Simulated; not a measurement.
# What r²SCAN and CCSD(T) cost for InSi2H2SF

InSi2H2SF has 7 atoms, and is taken here as neutral and with spin multiplicity 1. A run at the CCSD(T)/def2-SVP level (104 basis functions) finished in 5.1 s, on 2 threads of an Intel Xeon 6975P-C (Granite Rapids). Every run below took under ten seconds.

Neighbour distances include: In–S 2.79 Å, Si–S 2.18 to 2.47 Å, Si–Si 2.33 Å, Si–F 1.67 Å. Single points, computed with an electronic-structure code. Settings: core potential. Each one ran with 2 threads of an Intel Xeon 6975P-C (Granite Rapids).

| Method | Basis | Energy (hartree) | Correlation energy (hartree) | HOMO–LUMO gap (eV) | Dipole (D) | Wall time | Notes |
| --- | --- | --- | --- | --- | --- | --- | --- |
| PBE0 | def2-TZVPD (246 functions) | −1268.07851 | – | 4.27 | 2.96 | 8.1 s | also forces |
| MP2 | def2-TZVPP (235 functions) | −1266.31848 | −0.93070 | – | – | 5.1 s | 20 frozen orbitals |
| CCSD(T) | def2-SVP (104 functions) | −1265.54606 | −0.63460 | – | – | 5.1 s | 20 frozen orbitals |

No ratio to PBE0/def2-TZVPD is drawn for MP2/def2-TZVPP or CCSD(T)/def2-SVP, since the runs differ in settings.

Another geometry was used too. Neighbour distances include: In–S 2.67 Å, Si–S 2.20 to 2.40 Å, Si–Si 2.30 Å, Si–F 1.75 Å. Single point, computed with an electronic-structure code. Settings: def2-SVP (104 functions); no search from other starts; core potential. r²SCAN-D4 took 1.2 s on 2 threads of an Intel Xeon 6975P-C (Granite Rapids). Result: energy −1268.01939 hartree, HOMO–LUMO gap 3.06 eV.

The CCSD(T)/def2-SVP run was launched with `dft run input.yaml --threads 2 --pin off --max-ram 4350MiB --events-out events.jsonl --progress --plain --runs-dir runs`.

Each time is the wall time of a single run on a shared host, where other jobs can slow it. The times of the program are those of a development build of December 2026. Unless noted, its times include a search for a lower state from other starts. The results hold for the settings shown, and need not be converged.
